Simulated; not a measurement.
PmF3: results and run times by method

The system is a crystal of composition PmF3. A run at the r²SCAN+U level (4 atoms, 4×4×4 k mesh) took 20 s, on 4 threads of an Arm Neoverse N1. Every run below took under a minute.

Cell: 4 atoms, space group Pm-3m, edges of 4.630 Å, angles of 90°, 24.82 Å³ per atom. Single points with forces, stress and populations, computed with an electronic-structure code. Settings: plane waves to 600 eV with PAW; a 4×4×4 k mesh; spin-polarised.

Method    Gap (eV)  Pressure (GPa)  Net moment (μB)  Wall time  Hardware                    Notes
PBE       0.61      −3.0            4.00             7.9 s      4 threads, Arm Neoverse V2  also fields on a grid
r²SCAN+U  4.13      −4.3            4.00             20 s       4 threads, Arm Neoverse N1  U = 4 eV on Pm

No cost ratio is given, since the runs differ in hardware and settings.

The r²SCAN+U run was launched with:
    dft run input.yaml --threads 4 --pin off --max-ram 6144MiB --backend cpu --events-out ev --progress --plain --runs-dir out

Each time is the wall time of a single run on a shared host, where other jobs can slow it. The times of the program are those of a development build of December 2026. With spin, its times can include a search for a lower state. Gaps are read on the k mesh, which can miss the band edges. Some runs may not have reached the lowest state. The results hold for the settings shown, and need not be converged.
